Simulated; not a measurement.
How long does HSE06 take for PbSnO3?

The system is a crystal of composition PbSnO3. A run at the HSE06 level (5 atoms, 4×4×4 k mesh) finished in 30 s, on 4 threads of an Arm Neoverse V1. Every run below took under five minutes.

Cell: 5 atoms, space group Pm-3m, edges of 4.076 Å, angles of 90°, 13.54 Å³ per atom. Single points with forces and stress, computed with an electronic-structure code. Settings: no spin polarisation.

Method  Basis        k mesh  Gap (eV)  Pressure (GPa)  Wall time  Hardware                                            Notes
PBE     PAW, 420 eV  4×4×4   1.48      5.6             0.79 s     4 threads, Arm Neoverse V1                          also fields on a grid
r²SCAN  PAW, 500 eV  6×6×6   2.22      0.0             2.4 s      4 threads, Arm Neoverse V1                          also bands on a path and fields on a grid
HF      PAW, 420 eV  4×4×4   10.91     −0.6            32 s       1 × NVIDIA H100 + 2 threads, AMD EPYC 7R13 (Zen 3)  also bands on a path and fields on a grid
HSE06   PAW, 420 eV  4×4×4   3.14      −0.7            30 s       4 threads, Arm Neoverse V1                          also bands on a path and fields on a grid
PBE0    PAW, 420 eV  4×4×4   3.85      −0.8            72 s       1 × NVIDIA H100 + 2 threads, AMD EPYC 7R13 (Zen 3)  also bands on a path

No ratio to PBE is drawn for r²SCAN, HSE06 or PBE0, since the runs differ in hardware or settings. From PBE to HSE06 the gap goes from 1.48 to 3.14 eV. A busy host probably lengthened the run of PBE0.

Starting cell: 5 atoms, space group Pm-3m, edges of 4.123 Å, angles of 90°, 14.02 Å³ per atom. Relaxations of cell and atoms, computed with an electronic-structure code. Settings: a 6×6×6 k mesh; no spin polarisation. Each one ran with 2 threads of an AMD EPYC 7R13 (Zen 3).

Method  Basis        Relaxed volume (Å³/atom)  Gap (eV)  Wall time  Notes
LDA     PAW, 420 eV  13.13                     1.67      14 s
r²SCAN  PAW, 500 eV  13.54                     2.22      17 s       also fields on a grid

No cost ratio is given, since the runs differ in settings.

The HSE06 run was launched with:
    dft run input.yaml --threads 4 --pin off --max-ram 4608MiB --backend cpu --events-out ev --progress --plain --runs-dir out

Each time is the wall time of a single run on a host shared with other jobs, which makes it rough. Other jobs may have used the GPU too. The times of the program are those of a development build of December 2026. Gaps are read on the k mesh, which can miss the band edges. The results hold for the settings shown, and need not be converged.
